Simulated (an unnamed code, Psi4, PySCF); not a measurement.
The cost of calculations on SiH3F

SiH3F (SMILES F[SiH3]) has 5 atoms, and is taken here as neutral and with spin multiplicity 3, which need not be its ground state. A run at the CCSD(T)/def2-TZVPP level (115 basis functions) needed 67 s in the unnamed code, on 1 thread of an Intel Xeon 6975P-C (Granite Rapids).

Neighbour distances: Si–F 1.60 Å, Si–H 1.48 Å. Single points, computed with the unnamed code. Settings: unrestricted.

Method    Basis                       Energy (hartree)  Correlation energy (hartree)  Wall time  Hardware                                             Notes
PBE       def2-TZVPP (115 functions)  −390.72803        –                             19 s       1 thread, Intel Xeon 6975P-C (Granite Rapids)
SVWN5     def2-TZVPP (115 functions)  −389.16155        –                             8.7 s      1 thread, Intel Xeon 6975P-C (Granite Rapids)
r²SCAN    def2-TZVPP (115 functions)  −390.90316        –                             27 s       1 thread, Intel Xeon 6975P-C (Granite Rapids)
HF        def2-TZVPP (115 functions)  −389.93393        –                             14 s       1 thread, Intel Xeon 6975P-C (Granite Rapids)
HSE06     def2-TZVPP (115 functions)  −390.73381        –                             26 s       1 thread, Intel Xeon 6975P-C (Granite Rapids)
PBE0      def2-TZVPP (115 functions)  −390.74446        –                             21 s       1 thread, Intel Xeon 6975P-C (Granite Rapids)
ωB97M-V   def2-TZVPP (115 functions)  −390.89790        –                             1.7 min    1 thread, Intel Xeon 6975P-C (Granite Rapids)
B2PLYP    def2-TZVPP (115 functions)  −390.78189        –                             44 s       1 thread, Intel Xeon 6975P-C (Granite Rapids)        6 frozen orbitals
MP2       def2-TZVPP (115 functions)  −390.31472        −0.38080                      9.9 s      1 thread, Intel Xeon 6975P-C (Granite Rapids)        6 frozen orbitals
RPA@PBE0  def2-TZVPP (115 functions)  −390.51420        −0.61027                      25 s       1 thread, Intel Xeon 6975P-C (Granite Rapids)        6 frozen orbitals
CCSD(T)   def2-TZVPP (115 functions)  −390.35338        −0.41945                      67 s       1 thread, Intel Xeon 6975P-C (Granite Rapids)        6 frozen orbitals
CCSDT     STO-3G (17 functions)       −385.08038        −0.06158                      1.8 s      1 thread, Intel Xeon Platinum 8259CL (Cascade Lake)  6 frozen orbitals
CCSDT(Q)  STO-3G (17 functions)       −385.08040        −0.06160                      2.1 s      1 thread, Intel Xeon Platinum 8259CL (Cascade Lake)  6 frozen orbitals
CCSDTQ    STO-3G (17 functions)       −385.08042        −0.06163                      76 s       1 thread, Intel Xeon Platinum 8259CL (Cascade Lake)  6 frozen orbitals
full CI   STO-3G (17 functions)       −385.08042        –                             1.8 s      1 thread, Intel Xeon Platinum 8259CL (Cascade Lake)  6 frozen orbitals

No ratio to PBE/def2-TZVPP is drawn for the higher levels, because of different hardware or settings or searches for a lower state. MP2/def2-TZVPP gives 91 % of the correlation energy of CCSD(T)/def2-TZVPP.

Neighbour distances: Si–F 1.60 Å, Si–H 1.48 Å. Single points, computed with the unnamed code. Settings: cc-pVTZ (106 functions); unrestricted. Each one ran with one NVIDIA H100 GPU and 2 threads of an AMD EPYC 7R13 (Zen 3).

Method  Energy (hartree)  Wall time  Notes
PBE     −390.71643        24 s
r²SCAN  −390.89370        16 s
PBE0    −390.73388        11 s
B2PLYP  −390.77164        11 s       6 frozen orbitals

No ratio to PBE is drawn for r²SCAN, PBE0 or B2PLYP, because of searches for a lower state.

Neighbour distances: Si–F 1.60 Å, Si–H 1.48 Å. Single points, run with Psi4 1.11. Settings: def2-TZVPP (115 functions); unrestricted.

Method  Energy (hartree)  Correlation energy (hartree)  Dipole (D)  Hardware                                                Notes
BLYP    −390.96409        –                             3.05        1 thread, Intel Xeon 6975P-C (Granite Rapids)           also forces
HF      −389.93393        –                             2.17        1 thread, Intel Xeon Platinum 8259CL (Cascade Lake)     also forces
B3LYP   −390.99295        –                             1.28        1 thread, AMD EPYC 7571                                 also forces
B2PLYP  −390.78179        –                             –           1 thread, Intel Xeon at 2.8 GHz (Skylake/Cascade Lake)  6 frozen orbitals; density fitting for correlation
MP2     −390.31472        −0.38080                      –           1 thread, Intel Xeon Platinum 8259CL (Cascade Lake)     6 frozen orbitals
MP3     −390.32643        −0.39250                      –           1 thread, Intel Xeon 6975P-C (Granite Rapids)           6 frozen orbitals
CCSD    −390.33865        −0.40472                      –           1 thread, Intel Xeon 6975P-C (Granite Rapids)           6 frozen orbitals

No ratio to BLYP is drawn for the higher levels, since the runs differ in hardware or settings. MP2 gives 94 % of the correlation energy of CCSD. The T1 diagnostic reaches 0.058, so coupled cluster is less dependable here than usual.

The geometry is the same as just above. Single points, run with PySCF 2.14.0. Settings: unrestricted.

Method   Basis                       Energy (hartree)  Correlation energy (hartree)  Dipole (D)  Hardware                   Notes
PBE      STO-3G (17 functions)       −385.67758        –                             0.71        1 thread, Arm Neoverse N1
r²SCAN   STO-3G (17 functions)       −385.88956        –                             0.91        1 thread, Arm Neoverse N1
B3LYP    def2-TZVPP (115 functions)  −390.99295        –                             1.28        1 thread, Arm Neoverse V2
B2PLYP   def2-TZVPP (115 functions)  −390.78178        –                             –           1 thread, Arm Neoverse V2  6 frozen orbitals
MP2      STO-3G (17 functions)       −385.05652        −0.03772                      –           1 thread, Arm Neoverse N1  6 frozen orbitals
CISD     STO-3G (17 functions)       −385.07701        −0.05822                      –           1 thread, Arm Neoverse N1  6 frozen orbitals
CCSD(T)  def2-TZVPP (115 functions)  −390.35338        −0.41945                      –           1 thread, Arm Neoverse V2  6 frozen orbitals

The CCSD(T)/def2-TZVPP (unnamed code) run was launched with:
    dft run input.yaml --threads 1 --pin off --max-ram 3480MiB --events-out events.jsonl --progress --plain --runs-dir runs

Each time is the wall time of a single run on a host shared with other jobs, which makes it rough. Other jobs may have used the GPU too. The times of the unnamed code are those of a development build of December 2026. Unless noted, its times include a search for a lower state from other starts. The results hold for the settings shown, and need not be converged.
